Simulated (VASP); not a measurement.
Na2PdF4 at 2 levels of theory: results, times and hardware

The system is a crystal of composition Na2PdF4. A run at the r²SCAN level (14 atoms, 6×4×2 k mesh) finished in 14 min in VASP, with 1 MPI rank on an Intel Xeon Platinum 8488C (Sapphire Rapids).

Cell: 14 atoms, space group P2_1/c, edges of 3.370, 5.566 and 9.904 Å, angles of 90°, 93.9° and 90°, 13.24 Å³ per atom. Single points with forces, stress and field gradients, run with VASP 6.6.1. Settings: plane waves to 520 eV with PAW (F, Na_pv, Pd); no spin polarisation. Each run used 1 MPI rank on an Intel Xeon Platinum 8488C (Sapphire Rapids).

Method  k mesh  Gap (eV)  Pressure (GPa)  Largest force (eV/Å)  Wall time
PBE     8×5×2   1.26      4.1             0.114                 11 min
r²SCAN  6×4×2   1.64      0.2             0.028                 14 min

No cost ratio is given, since the runs differ in settings. The time of r²SCAN includes a first step with PBE, which took 3.7 min.

Each step of the r²SCAN run was launched with:
    mpirun -np 1 vasp_std > vasp.out

Each time is the wall time of a single run on a host shared with other jobs, which makes it rough. Gaps are read on the k mesh, which can miss the band edges. Results belong to these settings; their convergence is not shown here.
